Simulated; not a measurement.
# The cost of calculations on Pt2Au

Pt2Au has 3 atoms, and is taken here with a charge of −1 and with spin multiplicity 1. A run at the PBE0-D4/def2-TZVPD level (129 basis functions) took 2.5 s, on 4 threads of an Arm Neoverse V2.

Neighbour distances: Pt–Au 2.59 Å, Pt–Pt 2.49 Å. Single points, run with an electronic-structure code. Settings: def2-TZVPD (129 functions); core potential. Each run used 4 threads of an Arm Neoverse V2.
- PBE-D4 (no search from other starts; started from an earlier run): 1.5 s; energy −374.63664 hartree, HOMO–LUMO gap 0.05 eV
- r²SCAN-D4 (no search from other starts; started from an earlier run): 3.1 s; energy −374.64553 hartree, HOMO–LUMO gap 0.30 eV
- PBE0-D4: 2.5 s; energy −374.45302 hartree, HOMO–LUMO gap 1.56 eV

No ratio to PBE-D4 is drawn for r²SCAN-D4 or PBE0-D4, because of different settings or a start from an earlier run. The highest filled level lies above zero in at least one run, where the extra charge is then held only by the finite basis.

The PBE0-D4 run was launched with `dft run in.yaml --threads 4 --pin off --events-out ev --progress --plain --max-ram 3916MiB`.

Times are wall-clock times, each measured once on a shared host, where other jobs can slow it. The program was a development build of December 2026, and later builds may differ in speed. Unless noted, its times include a search for a lower state from other starts. Results belong to these settings; their convergence is not shown here.
